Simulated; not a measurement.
# The cost of calculations on BNH5

BNH5 has 7 atoms, and is taken here as neutral and with spin multiplicity 2. A run at the CCSDT(Q)/cc-pVDZ level (53 basis functions) took 17 s, on one NVIDIA H100 GPU and 2 threads of an AMD EPYC 7R13 (Zen 3). Every run below took under a minute.

Neighbour distances: N–H 1.01 Å, B–H 1.17 to 1.19 Å. No bond of normal length joins NH2 and BH3, which come within 1.59 Å. The geometry need not be a minimum. Single points, computed with an electronic-structure code. Settings: cc-pVDZ (53 functions).

| Method | Energy (hartree) | Correlation energy (hartree) | Wall time | Hardware | Notes |
| --- | --- | --- | --- | --- | --- |
| LDA | −81.64440 | – | 0.48 s | 1 thread, AMD EPYC 7R13 (Zen 3) | unrestricted |
| PBE | −82.33102 | – | 1.0 s | 1 thread, AMD EPYC 7R13 (Zen 3) | unrestricted |
| r²SCAN | −82.40557 | – | 1.7 s | 1 thread, AMD EPYC 7R13 (Zen 3) | unrestricted |
| HF | −81.92256 | – | 0.42 s | 1 thread, AMD EPYC 7R13 (Zen 3) | unrestricted |
| B3LYP | −82.47024 | – | 1.0 s | 1 thread, AMD EPYC 7R13 (Zen 3) | unrestricted |
| PBE0 | −82.35027 | – | 1.2 s | 1 thread, AMD EPYC 7R13 (Zen 3) | unrestricted |
| ωB97M-V | −82.39590 | – | 3.4 s | 1 thread, AMD EPYC 7R13 (Zen 3) | unrestricted |
| B2PLYP | −82.36077 | – | 1.4 s | 1 thread, AMD EPYC 7R13 (Zen 3) | 2 frozen orbitals; unrestricted |
| RPA@PBE | −82.37182 | −0.47224 | 1.7 s | 1 thread, AMD EPYC 7R13 (Zen 3) | 2 frozen orbitals; unrestricted |
| MRCISD+Q(3,3) | −82.21515 | – | 12 s | 1 × NVIDIA H100 + 2 threads, AMD EPYC 7R13 (Zen 3) | frozen core; restricted open-shell |
| CCSD(T) | −82.21633 | −0.29377 | 3.3 s | 1 thread, AMD EPYC 7R13 (Zen 3) | 2 frozen orbitals; unrestricted |
| CCSDT(Q) | −82.21749 | −0.29493 | 17 s | 1 × NVIDIA H100 + 2 threads, AMD EPYC 7R13 (Zen 3) | 2 frozen orbitals; unrestricted |

No ratio to PBE is drawn for the higher levels, because of different hardware or settings or searches for a lower state. CCSDT(Q) lies 1.16 millihartree below CCSD(T).

The CCSDT(Q) run was launched with `dft run in.yaml --threads 2 --pin off --events-out ev --progress --plain --max-ram 24576MiB --backend cuda --devices 0, --max-vram 18GiB`.

Each time is the wall time of a single run on a shared host, where other jobs can slow it. Other jobs may have used the GPU too. The times of the program are those of a development build of December 2026. Unless noted, its times include a search for a lower state from other starts. Results belong to these settings; their convergence is not shown here.
